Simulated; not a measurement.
Timings for C7H7O: PBE, B2PLYP and more

C7H7O (SMILES Cc1cccc([O])c1) has 15 atoms, and is taken here as neutral and with spin multiplicity 2. A run at the B2PLYP/def2-TZVPPD level took 57 s, on 8 threads of an Intel Xeon at 2.5 GHz (Skylake/Cascade Lake). Every run below took under five minutes.

Neighbour distances: C–O 1.25 Å, C–C 1.37 to 1.50 Å, C–H 1.08 to 1.09 Å. Single points, run with an electronic-structure code. Settings: def2-TZVPPD; unrestricted. Hardware for each run: 8 threads of an Intel Xeon at 2.5 GHz (Skylake/Cascade Lake).

Method     Energy (hartree)  Wall time  Notes
LDA        −343.23505        17 s
PBE-D4     −345.85789        23 s
r²SCAN-D4  −346.08691        37 s
B3LYP-D4   −346.30746        36 s
PBE0-D4    −345.88101        35 s
ωB97M-V    −346.13847        78 s
B2PLYP     −345.98195        57 s       8 frozen orbitals

No ratio to PBE-D4 is drawn for the higher levels, because of searches for a lower state.

The B2PLYP run was launched with:
    dft run input.yaml --threads 8 --pin off --max-ram 22528MiB --backend cpu --events-out ev --progress --plain --runs-dir out

Times are wall-clock times, each measured once on a host shared with other jobs, which makes it rough. The program was a development build of December 2026, and later builds may differ in speed. Unless noted, its times include a search for a lower state from other starts. The results hold for the settings shown, and need not be converged.
